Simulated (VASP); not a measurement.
# What LDA and r²SCAN cost for RePd

The system is a crystal of composition RePd. A run at the r²SCAN level (2 atoms, 12×12×9 k mesh) took 1.7 min in VASP, with 1 MPI rank on an Intel Xeon.

Cell: 8 atoms, space group Imma, edges of 5.422 Å, angles of 60°, 14.09 Å³ per atom. Single point with forces and stress, run with VASP 6.6.1. Settings: plane waves to 600 eV with PAW (Pd, Re); a 4×4×4 k mesh; no spin polarisation. LDA took 96 s with 1 MPI rank on an Intel Xeon 6975P-C (Granite Rapids). Result: no gap, pressure 0.6 GPa.

Another cell: 2 atoms, space group P4/mmm, edges of 2.886, 2.886 and 3.596 Å, angles of 90°, 14.97 Å³ per atom. Single point with forces and stress, computed with VASP 6.6.1. Settings: plane waves to 660 eV with PAW (Pd, Re); a 12×12×9 k mesh; no spin polarisation. r²SCAN took 1.7 min with 1 MPI rank on an Intel Xeon. Result: no gap, pressure −5.6 GPa.

The time of r²SCAN includes a first step with PBE, which took 26 s.

Each step of the r²SCAN run was launched with `mpirun -np 1 vasp_std > vasp.out`.

Times are wall-clock times, each measured once on a host shared with other jobs, which makes it rough. Results belong to these settings; their convergence is not shown here.
